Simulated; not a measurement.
# How long does CCSD(T) take for C2H8GeO?

C2H8GeO (SMILES CC.[O]=[GeH2]) has 12 atoms, and is taken here as neutral and with spin multiplicity 1. A run at the CCSD(T)/6-31G* level (96 basis functions) finished in 20 s, on 1 thread of an Intel Xeon at 2.7 GHz.

Neighbour distances: Ge–O 1.57 Å, C–C 1.52 Å, Ge–H 1.52 to 1.53 Å, C–H 1.09 Å. No bond of normal length joins C2H6 and GeH2O, which come within 2.20 Å. Single points, computed with an electronic-structure code. Settings: 6-31G* (96 functions). Each run used 1 thread of an Intel Xeon at 2.7 GHz.

| Method | Energy (hartree) | Correlation energy (hartree) | Wall time | Notes |
| --- | --- | --- | --- | --- |
| PBE-D3(BJ)-ATM | −2232.40210 | – | 3.6 s |  |
| SVWN5 | −2228.43537 | – | 2.1 s |  |
| B97M-V | −2232.49374 | – | 12 s |  |
| HF | −2230.25823 | – | 1.7 s |  |
| B3LYP-D4 | −2232.97318 | – | 3.6 s |  |
| HSE06-D4 | −2232.45743 | – | 5.1 s |  |
| ωB97X | −2232.91341 | – | 8.4 s |  |
| B2PLYP | −2232.35976 | – | 5.7 s | 12 frozen orbitals |
| MP2 | −2230.97558 | −0.71735 | 2.4 s | 12 frozen orbitals |
| CCSD(T) | −2231.02096 | −0.76272 | 20 s | 12 frozen orbitals |

With matching settings and hardware, HSE06-D4 took about 1.4 times as long as PBE-D3(BJ)-ATM, B2PLYP about 1.6 times and MP2 about 0.66 times. A ratio under one can come from fewer iterations or a quieter host. No ratio to PBE-D3(BJ)-ATM is drawn for CCSD(T), since the runs differ in settings. MP2 gives 94 % of the correlation energy of CCSD(T).

The CCSD(T) run was launched with `dft run input.yaml --threads 1 --pin off --max-ram 2610MiB --events-out events.jsonl --progress --plain --runs-dir runs`.

Each time is the wall time of a single run on a host shared with other jobs, which makes it rough. The times of the program are those of a development build of December 2026. Unless noted, its times include a search for a lower state from other starts. The results hold for the settings shown, and need not be converged.
